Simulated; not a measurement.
# The cost of calculations on HSeSO

HSeSO has 4 atoms, and is taken here with a charge of −1 and with spin multiplicity 1. A run at the CCSD(T)/def2-TZVPPD level (165 basis functions) took 67 s, on 2 threads of an Intel Xeon at 2.5 GHz. Every run below took under five minutes.

Neighbour distances: Se–S 2.20 Å, S–O 1.50 Å, S–H 1.38 Å. Single points, computed with an electronic-structure code. Settings: def2-TZVPPD (165 functions). Hardware for each run: 2 threads of an Intel Xeon at 2.5 GHz.

| Method | Energy (hartree) | Correlation energy (hartree) | HOMO–LUMO gap (eV) | Wall time | Notes |
| --- | --- | --- | --- | --- | --- |
| PBE-D4 | −2875.07173 | – | – | 3.2 s |  |
| r²SCAN-D4 | −2875.59452 | – | – | 6.5 s |  |
| B3LYP-D4 | −2875.72548 | – | – | 6.5 s |  |
| PBE0-D4 | −2875.16631 | – | 4.16 | 6.0 s |  |
| ωB97M-V | −2875.48573 | – | – | 15 s |  |
| CCSD(T) | −2873.62710 | −0.75122 | – | 67 s | 15 frozen orbitals |

With matching settings and hardware, r²SCAN-D4 took about 2.1 times as long as PBE-D4, ωB97M-V about 4.6 times and CCSD(T) about 21 times.

The CCSD(T) run was launched with `dft run in.yaml --threads 2 --pin off --events-out ev --progress --plain --max-ram 4352MiB`.

Times are wall-clock times, each measured once on a host shared with other jobs, which makes it rough. The times of the program are those of a development build of December 2026. Unless noted, its times include a search for a lower state from other starts. Results belong to these settings; their convergence is not shown here.
